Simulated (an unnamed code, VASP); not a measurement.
# How long does HSE06 take for Zn8SeS7?

The system is an interface cell of composition Zn8SeS7. A run at the HSE06 level (16 atoms, 4×4×1 k mesh) needed 21 s in the unnamed code, on one NVIDIA GB300 GPU and 8 threads of an Arm Neoverse V2.

Cell: 16 atoms, edges of 3.983, 3.983 and 20.333 Å, angles of 90°. Single point with forces, populations and analysis of states, run with the unnamed code. Settings: plane waves to 420 eV with PAW; a 4×4×1 k mesh; no spin polarisation. HSE06 took 21 s on one NVIDIA GB300 GPU and 8 threads of an Arm Neoverse V2. Result: gap 2.96 eV, largest force 0.018 eV/Å.

The cell is the same as above. Single point with forces and stress, run with VASP 6.6.1. Settings: plane waves to 400 eV with PAW (S, Se, Zn); a 6×6×1 k mesh; no spin polarisation; PBEsol with 1 MPI rank on an Intel Xeon. Result: gap 1.63 eV, largest force 0.008 eV/Å.

Each time is the wall time of a single run on a shared host, where other jobs can slow it. Other jobs may have used the GPU too. The times of the unnamed code are those of a development build of December 2026. Gaps lie between the cell's highest filled and lowest empty level on the k mesh. Results belong to these settings; their convergence is not shown here.
